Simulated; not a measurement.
# Timings for CaSiOI: HF and r²SCAN

CaSiOI has 4 atoms, and is taken here as neutral and with spin multiplicity 2. A run at the r²SCAN-D4/def2-SVP level (82 basis functions) finished in 22 s, on 1 thread of an AMD EPYC (Zen 3).

Neighbour distances: Ca–I 3.22 Å, O–I 1.94 Å, Ca–Si 2.73 Å, Ca–O 1.98 Å. Single points, computed with an electronic-structure code. Settings: unrestricted. Each one ran with 1 thread of an AMD EPYC (Zen 3).

| Method | Basis | Energy (hartree) | Wall time | Notes |
| --- | --- | --- | --- | --- |
| r²SCAN-D4 | def2-SVP (82 functions) | −1339.70067 | 22 s | no search from other starts; core potential |
| HF | STO-3G (54 functions) | −7879.93895 | 44 s |  |

No ratio is drawn from the two times, since the runs differ in settings. ⟨S²⟩ of the unrestricted determinant reaches 1.49, against 0.75 for a pure spin state.

The r²SCAN-D4/def2-SVP run was launched with `dft run input.yaml --threads 1 --pin off --max-ram 2610MiB --events-out events.jsonl --progress --plain --runs-dir runs`.

Times are wall-clock times, each measured once on a shared host, where other jobs can slow it. The times of the program are those of a development build of December 2026. Unless noted, its times include a search for a lower state from other starts. Results belong to these settings; their convergence is not shown here.
